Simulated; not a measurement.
# How long does r²SCAN take for C2H3FGa?

C2H3FGa has 7 atoms, and is taken here with a charge of +1 and with spin multiplicity 1. A run at the r²SCAN-D4/def2-SVP level (89 basis functions) took 0.64 s, on 2 threads of an Intel Xeon 6975P-C (Granite Rapids). Every run below took under ten seconds.

Neighbour distances: C–F 1.34 Å, C–C 1.43 Å, C–H 1.09 to 1.10 Å. No bond of normal length joins C2H3F and Ga, which come within 2.53 Å. Single points, computed with an electronic-structure code. Each run used 2 threads of an Intel Xeon 6975P-C (Granite Rapids).
- r²SCAN-D4 (def2-SVP, 89 functions; no search from other starts): 0.64 s; energy −2101.88615 hartree, HOMO–LUMO gap 2.73 eV
- HF (STO-3G, 36 functions): 0.64 s; energy −2075.15357 hartree

No ratio is drawn from the two times, since the runs differ in settings.

The r²SCAN-D4/def2-SVP run was launched with `dft run input.yaml --threads 2 --pin off --max-ram 4350MiB --events-out events.jsonl --progress --plain --runs-dir runs`.

Each time is the wall time of a single run on a shared host, where other jobs can slow it. The program was a development build of December 2026, and later builds may differ in speed. Unless noted, its times include a search for a lower state from other starts. The results hold for the settings shown, and need not be converged.
